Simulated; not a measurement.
# Timings for CBrSi2: r²SCAN, CCSD(T) and more

CBrSi2 (SMILES [C-]#[Si][Si]Br) has 4 atoms, and is taken here with a charge of −1 and with spin multiplicity 3, which need not be its ground state. A run at the CCSD(T)/def2-SVPD level (109 basis functions) finished in 2.2 min, on 1 thread of an Arm Neoverse V2. Every run below took under five minutes.

Neighbour distances: Si–Br 2.41 Å, Si–Si 2.33 Å, Si–C 1.71 Å. Single points, computed with an electronic-structure code. Settings: unrestricted. Hardware for each run: 1 thread of an Arm Neoverse V2.
- MP2 (def2-TZVPPD, 190 functions; 20 frozen orbitals): 2.3 min; energy −3188.63357 hartree, correlation energy −0.55093 hartree
- CCSD(T) (def2-SVPD, 109 functions; 20 frozen orbitals): 2.2 min; energy −3188.07795 hartree, correlation energy −0.54886 hartree

No ratio is drawn from the two times, since the runs differ in settings. ⟨S²⟩ of the unrestricted determinant reaches 3.17, against 2.00 for a pure spin state. The T1 diagnostic reaches 0.058, so coupled cluster is less dependable here than usual.

Another geometry was used too. Neighbour distances: Si–Br 2.85 Å, Si–Si 2.22 Å, Si–C 1.74 Å. Single point, computed with an electronic-structure code. Settings: def2-SVPD (109 functions); unrestricted; no search from other starts. r²SCAN-D4 took 16 s on 1 thread of an Arm Neoverse V2. Result: energy −3190.51938 hartree.

⟨S²⟩ of the unrestricted determinant reaches 2.33, against 2.00 for a pure spin state.

The CCSD(T)/def2-SVPD run was launched with `dft run input.yaml --threads 1 --pin off --max-ram 2610MiB --events-out events.jsonl --progress --plain --runs-dir runs`.

Each time is the wall time of a single run on a host shared with other jobs, which makes it rough. The times of the program are those of a development build of December 2026. Unless noted, its times include a search for a lower state from other starts. Results belong to these settings; their convergence is not shown here.
